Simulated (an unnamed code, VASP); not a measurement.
# Ag8InGa7S16: results and run times by method

The system is a periodic cell of composition Ag8InGa7S16. A run at the HSE06 level (64 atoms, 1×1×1 shifted k mesh) needed 31 min in VASP, with 4 MPI ranks on an Intel Xeon Platinum 8259CL (Cascade Lake).

Cell: 64 atoms, edges of 11.339, 11.339 and 10.601 Å, angles of 90°, 21.30 Å³ per atom. Single points with forces and stress, run with VASP 6.6.1. Settings: a 1×1×1 shifted k mesh; no spin polarisation; symmetry off.
- PBEsol (plane waves to 500 eV with PAW (Ag, Ga_d, In_d, S)): 11 min with 1 MPI rank on an Intel Xeon 6975P-C (Granite Rapids); gap 1.80 eV, pressure −0.1 GPa, largest force 0.024 eV/Å
- HSE06 (plane waves to 400 eV with PAW (Ag, Ga_d, In_d, S); PRECFOCK = Fast): 31 min with 4 MPI ranks on an Intel Xeon Platinum 8259CL (Cascade Lake); gap 3.00 eV, pressure 1.9 GPa, largest force 0.420 eV/Å

No ratio is drawn from the two times, since the runs differ in hardware and settings. The time of HSE06 includes a first step with PBE, which took 4.8 min.

The cell is the same as above. Single point with forces, populations and analysis of states, computed with the unnamed code. Settings: plane waves to 420 eV with PAW; a 1×1×1 shifted k mesh; no spin polarisation; symmetry off. HSE06 result: gap 2.98 eV, largest force 0.414 eV/Å.

Each step of the HSE06 (VASP) run was launched with `mpirun -np 4 vasp_std > vasp.out`.

Times are wall-clock times, each measured once on a shared host, where other jobs can slow it. Gaps are read on the k mesh, which can miss the band edges. Results belong to these settings; their convergence is not shown here.
